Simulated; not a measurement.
# The cost of calculations on Na2Cl

Na2Cl has 3 atoms, and is taken here with a charge of −1 and with spin multiplicity 3, which need not be its ground state. A run at the PBE0-D4/def2-TZVPD level (116 basis functions) needed 2.3 s, on 4 threads of an Arm Neoverse V1. Every run below took under ten seconds.

Neighbour distances: Na–Cl 2.53 Å, Na–Na 3.24 Å. Single points, computed with an electronic-structure code. Settings: def2-TZVPD (116 functions); unrestricted; no search from other starts. Hardware for each run: 4 threads of an Arm Neoverse V1.

| Method | Energy (hartree) | Wall time | Notes |
| --- | --- | --- | --- |
| PBE-D4 | −784.48716 | 1.8 s | started from an earlier run |
| r²SCAN-D4 | −784.81542 | 4.5 s | started from an earlier run |
| PBE0-D4 | −784.55380 | 2.3 s |  |

No ratio to PBE-D4 is drawn for r²SCAN-D4 or PBE0-D4, because of different settings or a start from an earlier run. The highest filled level lies above zero in at least one run, where the extra charge is then held only by the finite basis.

The PBE0-D4 run was launched with `dft run in.yaml --threads 4 --pin off --events-out ev --progress --plain --max-ram 3916MiB`.

Times are wall-clock times, each measured once on a shared host, where other jobs can slow it. The times of the program are those of a development build of December 2026. The results hold for the settings shown, and need not be converged.
